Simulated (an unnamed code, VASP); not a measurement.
# HgPbO3: PBEsol and r²SCAN

The system is a crystal of composition HgPbO3. A relaxation of cell and atoms at the r²SCAN+rVV10 level (10 atoms, 8×8×4 k mesh) finished in 2.4 min in the unnamed code, on 4 threads of an Arm Neoverse V1.

Starting cell: 10 atoms, space group Cmcm, edges of 5.540, 5.540 and 7.910 Å, angles of 90°, 90° and 145.9°, 13.63 Å³ per atom. Relaxation of cell and atoms, run with the unnamed code. Settings: plane waves to 500 eV with PAW; an 8×8×4 k mesh; no spin polarisation. r²SCAN+rVV10 took 2.4 min on 4 threads of an Arm Neoverse V1. Result: relaxed volume 13.49 Å³/atom, no gap.

The cell is the same as at the start above. Single point with forces and stress, computed with VASP 6.6.1. Settings: plane waves to 600 eV with PAW (Hg, O, Pb_d); a 6×6×4 k mesh; no spin polarisation; PBEsol, with 1 MPI rank on an Intel Xeon. Result: no gap, pressure 0.6 GPa, largest force 0.086 eV/Å.

The r²SCAN+rVV10 run was launched with `dft run input.yaml --threads 4 --pin off --max-ram 4608MiB --backend cpu --events-out ev --progress --plain --runs-dir out`.

Times are wall-clock times, each measured once on a host shared with other jobs, which makes it rough. The unnamed code was a development build of December 2026, and later builds may differ in speed. The results hold for the settings shown, and need not be converged.
